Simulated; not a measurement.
# AsBr: results and run times by method

AsBr has 2 atoms, and is taken here with a charge of +1 and with spin multiplicity 6, which need not be its ground state. A run at the CCSD(T)/def2-QZVPP level (178 basis functions) needed 1.7 min, on 1 thread of an Arm Neoverse V2.

Neighbour distances: As–Br 2.55 Å. Single points, run with an electronic-structure code. Settings: def2-QZVPP (178 functions). Hardware for each run: 1 thread of an Arm Neoverse V2.

| Method | Energy (hartree) | Correlation energy (hartree) | Wall time | Notes |
| --- | --- | --- | --- | --- |
| BLYP | −4809.62690 | – | 17 s | unrestricted |
| PBE | −4808.82775 | – | 16 s | unrestricted |
| B97M-V | −4808.66114 | – | 69 s | unrestricted |
| r²SCAN | −4809.52029 | – | 38 s | unrestricted |
| HF | −4806.23527 | – | 42 s | unrestricted |
| B3LYP | −4809.60984 | – | 36 s | unrestricted |
| PBE0 | −4808.97946 | – | 33 s | unrestricted |
| ωB97M-V | −4809.27673 | – | 2.0 min | unrestricted |
| B2PLYP | −4808.72015 | – | 44 s | 28 frozen orbitals; unrestricted |
| CCSD(T) | −4806.47714 | −0.24968 | 1.7 min | 28 frozen orbitals; restricted open-shell |

No ratio to PBE is drawn for the higher levels, because of different settings or searches for a lower state.

The CCSD(T) run was launched with `dft run in.yaml --threads 1 --pin off --events-out ev --progress --plain --max-ram 2393MiB`.

Times are wall-clock times, each measured once on a shared host, where other jobs can slow it. The times of the program are those of a development build of December 2026. Unless noted, its times include a search for a lower state from other starts. Results belong to these settings; their convergence is not shown here.
